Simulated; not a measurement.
# What r²SCAN and PBE0 cost for CHClF3Si

CHClF3Si (SMILES F[Si](F)(F)[CH+]Cl) has 7 atoms, and is taken here with a charge of +1 and with spin multiplicity 3, which need not be its ground state. A run at the PBE0/def2-TZVPD level (255 basis functions) needed 19 s, on 1 thread of an Intel Xeon 6975P-C (Granite Rapids). Every run below took under a minute.

Neighbour distances: C–Cl 1.63 Å, Si–F 1.59 to 1.60 Å, Si–C 1.95 Å, C–H 1.11 Å. Single point, run with an electronic-structure code. Settings: def2-TZVPD (255 functions); unrestricted. PBE0 took 19 s on 1 thread of an Intel Xeon 6975P-C (Granite Rapids). Result: energy −1087.24460 hartree.

Another geometry was used too. Neighbour distances: C–Cl 1.58 Å, Si–F 1.56 Å, Si–C 1.96 Å, C–H 1.10 Å. Single point, run with an electronic-structure code. Settings: def2-SVP (97 functions); unrestricted; no search from other starts. r²SCAN-D4 took 4.2 s on 1 thread of an Intel Xeon 6975P-C (Granite Rapids). Result: energy −1086.95271 hartree.

The PBE0/def2-TZVPD run was launched with `dft run input.yaml --threads 1 --pin off --max-ram 2610MiB --events-out events.jsonl --progress --plain --runs-dir runs`.

Each time is the wall time of a single run on a shared host, where other jobs can slow it. The times of the program are those of a development build of December 2026. Unless noted, its times include a search for a lower state from other starts. Results belong to these settings; their convergence is not shown here.
